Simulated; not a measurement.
# Timings for Al2O3: PBE, MP2 and more

Al2O3 has 5 atoms, and is taken here with a charge of −1 and with spin multiplicity 2. A run at the MP2/def2-TZVPD level (206 basis functions) finished in 5.5 s, on 4 threads of an Arm Neoverse V1, building on an earlier run. Every run below took under a minute.

Neighbour distances: Al–O 1.70 to 1.77 Å. Single points, computed with an electronic-structure code. Settings: def2-TZVPD (206 functions); unrestricted; no search from other starts; started from an earlier run. Each one ran with 4 threads of an Arm Neoverse V1.

| Method | Energy (hartree) | Correlation energy (hartree) | Wall time | Notes |
| --- | --- | --- | --- | --- |
| LDA | −707.13065 | – | 1.6 s |  |
| PBE-D4 | −710.32357 | – | 3.5 s | also forces |
| r²SCAN-D4 | −710.65170 | – | 14 s |  |
| PBE0-D4 | −710.33342 | – | 10 s |  |
| ωB97X-V | −710.62862 | – | 28 s |  |
| B2PLYP | −710.43985 | – | 15 s | 13 frozen orbitals |
| MP2 | −709.50023 | −0.81744 | 5.5 s | 13 frozen orbitals |

No ratio to PBE-D4 is drawn for the higher levels, since the runs differ in settings.

The MP2 run was launched with `dft run in.yaml --threads 4 --pin off --events-out ev --progress --plain --max-ram 4787MiB`.

Each time is the wall time of a single run on a shared host, where other jobs can slow it. The program was a development build of December 2026, and later builds may differ in speed. Results belong to these settings; their convergence is not shown here.
